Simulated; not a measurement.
# How long does r²SCAN take for LiBNS2?

LiBNS2 (SMILES [Li][S][B][N][S]) has 5 atoms, and is taken here as neutral and with spin multiplicity 2. A run at the r²SCAN-D4/def2-SVP level (73 basis functions) finished in 7.2 s, on 1 thread of an Arm Neoverse V1. Every run below took under ten seconds.

Neighbour distances: N–S 1.60 Å, B–S 1.70 Å, Li–S 2.16 Å, B–N 1.27 Å. Single points, run with an electronic-structure code. Settings: unrestricted. Each run used 1 thread of an Arm Neoverse V1.
- r²SCAN-D4 (def2-SVP, 73 functions; no search from other starts): 7.2 s; energy −883.14128 hartree
- HF (STO-3G, 33 functions): 1.4 s; energy −871.86059 hartree

No ratio is drawn from the two times, since the runs differ in settings.

The r²SCAN-D4/def2-SVP run was launched with `dft run input.yaml --threads 1 --pin off --max-ram 2610MiB --events-out events.jsonl --progress --plain --runs-dir runs`.

Each time is the wall time of a single run on a shared host, where other jobs can slow it. The program was a development build of December 2026, and later builds may differ in speed. Unless noted, its times include a search for a lower state from other starts. Results belong to these settings; their convergence is not shown here.
